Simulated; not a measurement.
# C4H10AlClS: results and run times by method

C4H10AlClS (SMILES CC(C)C[S][AlH][Cl]) has 17 atoms, and is taken here as neutral and with spin multiplicity 1. A run at the CCSD(T)/def2-SVP level (160 basis functions) finished in 44 s, on 4 threads of an Arm Neoverse V1. Every run below took under a minute.

Neighbour distances include: Al–Cl 2.11 Å, Al–S 2.17 Å, C–S 1.85 Å, C–C 1.53 Å. Single points, run with an electronic-structure code. Hardware for each run: 4 threads of an Arm Neoverse V1.
- MP2 (def2-TZVPP, 390 functions; 19 frozen orbitals): 14 s; energy −1257.59561 hartree, correlation energy −1.14433 hartree
- CCSD(T) (def2-SVP, 160 functions; 19 frozen orbitals): 44 s; energy −1256.92029 hartree, correlation energy −1.01794 hartree

No ratio is drawn from the two times, since the runs differ in settings.

Another geometry was used too. Neighbour distances include: Al–Cl 2.02 Å, Al–S 2.20 Å, C–S 1.84 Å, C–C 1.52 to 1.53 Å. Single point, computed with an electronic-structure code. Settings: def2-SVP (160 functions); no search from other starts. r²SCAN-D4 took 3.3 s on 4 threads of an Arm Neoverse V1. Result: energy −1258.73800 hartree.

The CCSD(T)/def2-SVP run was launched with `dft run input.yaml --threads 4 --pin off --max-ram 7830MiB --events-out events.jsonl --progress --plain --runs-dir runs`.

Times are wall-clock times, each measured once on a host shared with other jobs, which makes it rough. The program was a development build of December 2026, and later builds may differ in speed. Unless noted, its times include a search for a lower state from other starts. The results hold for the settings shown, and need not be converged.
